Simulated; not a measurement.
GaSi2H5 at 2 levels of theory: results, times and hardware

GaSi2H5 (SMILES [SiH+]1[SiH2][GaH2-]1) has 8 atoms, and is taken here as neutral and with spin multiplicity 1. A run at the r²SCAN-D4/def2-SVP level (93 basis functions) needed 6.3 s, on 1 thread of an AMD EPYC (Zen 3). Every run below took under ten seconds.

Neighbour distances: Ga–Si 2.46 to 2.73 Å, Si–Si 2.31 Å, Ga–H 1.63 to 1.64 Å, Si–H 1.48 to 1.53 Å. Single points, computed with an electronic-structure code. Each one ran with 1 thread of an AMD EPYC (Zen 3).

Method     Basis                    Energy (hartree)  HOMO–LUMO gap (eV)  Wall time  Notes
r²SCAN-D4  def2-SVP (93 functions)  −2506.26592       2.73                6.3 s      no search from other starts
HF         STO-3G (41 functions)    −2474.86558       –                   1.2 s

No ratio is drawn from the two times, since the runs differ in settings.

The r²SCAN-D4/def2-SVP run was launched with:
    dft run input.yaml --threads 1 --pin off --max-ram 2610MiB --events-out events.jsonl --progress --plain --runs-dir runs

Times are wall-clock times, each measured once on a shared host, where other jobs can slow it. The program was a development build of December 2026, and later builds may differ in speed. Unless noted, its times include a search for a lower state from other starts. Results belong to these settings; their convergence is not shown here.
